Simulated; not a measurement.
Timings for C4H8GeS: HF and r²SCAN

C4H8GeS (SMILES C=C[C]([GeH3])=CS) has 14 atoms, and is taken here as neutral and with spin multiplicity 1. A run at the r²SCAN-D4/def2-SVP level (146 basis functions) finished in 6.0 s, on 2 threads of an Intel Xeon at 2.5 GHz (Skylake/Cascade Lake). Every run below took under ten seconds.

Neighbour distances include: Ge–C 1.96 Å, C–S 1.74 Å, C–C 1.33 to 1.45 Å, Ge–H 1.49 to 1.50 Å. Single points, computed with an electronic-structure code. Each run used 2 threads of an Intel Xeon at 2.5 GHz (Skylake/Cascade Lake).

Method     Basis                     Energy (hartree)  HOMO–LUMO gap (eV)  Wall time  Notes
r²SCAN-D4  def2-SVP (146 functions)  −2631.74790       3.74                6.0 s      no search from other starts
HF         STO-3G (55 functions)     −2599.14139       –                   1.3 s

No ratio is drawn from the two times, since the runs differ in settings.

The r²SCAN-D4/def2-SVP run was launched with:
    dft run input.yaml --threads 2 --pin off --max-ram 5220MiB --events-out events.jsonl --progress --plain --runs-dir runs

Each time is the wall time of a single run on a host shared with other jobs, which makes it rough. The times of the program are those of a development build of December 2026. Unless noted, its times include a search for a lower state from other starts. Results belong to these settings; their convergence is not shown here.
